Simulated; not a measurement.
# C6H6F3: results and run times by method

C6H6F3 has 15 atoms, and is taken here with a charge of +1 and with spin multiplicity 1. A run at the r²SCAN-D4/def2-SVP level (156 basis functions) took 2.4 s, on 2 threads of an Intel Xeon Platinum 8488C (Sapphire Rapids). Every run below took under ten seconds.

Neighbour distances: C–F 1.32 to 1.34 Å, C–C 1.37 to 1.89 Å, C–H 1.07 to 1.10 Å. Single points, run with an electronic-structure code. Hardware for each run: 2 threads of an Intel Xeon Platinum 8488C (Sapphire Rapids).

| Method | Basis | Energy (hartree) | Wall time | Notes |
| --- | --- | --- | --- | --- |
| r²SCAN-D4 | def2-SVP (156 functions) | −530.76912 | 2.4 s | no search from other starts |
| HF | STO-3G (51 functions) | −521.75229 | 0.46 s |  |

No ratio is drawn from the two times, since the runs differ in settings.

The r²SCAN-D4/def2-SVP run was launched with `dft run input.yaml --threads 2 --pin off --max-ram 5220MiB --events-out events.jsonl --progress --plain --runs-dir runs`.

Times are wall-clock times, each measured once on a shared host, where other jobs can slow it. The times of the program are those of a development build of December 2026. Unless noted, its times include a search for a lower state from other starts. Results belong to these settings; their convergence is not shown here.
